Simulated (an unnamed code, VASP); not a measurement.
# Timings for In4As3N: PBE, HSE06 and more

The system is a crystal of composition In4As3N. A run at the HSE06 level (8 atoms, 4×4×4 k mesh) needed 2.6 min in the unnamed code, on 4 threads of an Arm Neoverse V2.

Cell: 8 atoms, space group P-43m, edges of 5.825 Å, angles of 90°, 24.71 Å³ per atom. Single points with forces, stress and bands on a path, computed with the unnamed code. Settings: a 4×4×4 k mesh; no spin polarisation. Hardware for each run: 4 threads of an Arm Neoverse V2.
- PBE (plane waves to 420 eV with PAW): 11 s; no gap, pressure 2.3 GPa, largest force 0.015 eV/Å
- r²SCAN (plane waves to 500 eV with PAW): 7.2 s; no gap, pressure 0.0 GPa, largest force 0.000 eV/Å
- HSE06 (plane waves to 420 eV with PAW): 2.6 min; no gap, pressure −0.2 GPa, largest force 0.015 eV/Å

No ratio to PBE is drawn for r²SCAN or HSE06, since the runs differ in settings.

Starting cell: 8 atoms, space group P-43m, edges of 5.895 Å, angles of 90°, 25.61 Å³ per atom. Relaxation of cell and atoms, computed with VASP 6.6.1. Settings: plane waves to 660 eV with PAW (As, In_d, N); a 4×4×4 k mesh; no spin polarisation. r²SCAN result: relaxed volume 24.73 Å³/atom, no gap.

r²SCAN includes a first relaxation with PBE.

The HSE06 run was launched with `dft run input.yaml --threads 4 --pin off --max-ram 6451MiB --backend cpu --events-out ev --progress --plain --runs-dir out`.

Times are wall-clock times, each measured once on a host shared with other jobs, which makes it rough. The times of the unnamed code are those of a development build of December 2026. Results belong to these settings; their convergence is not shown here.
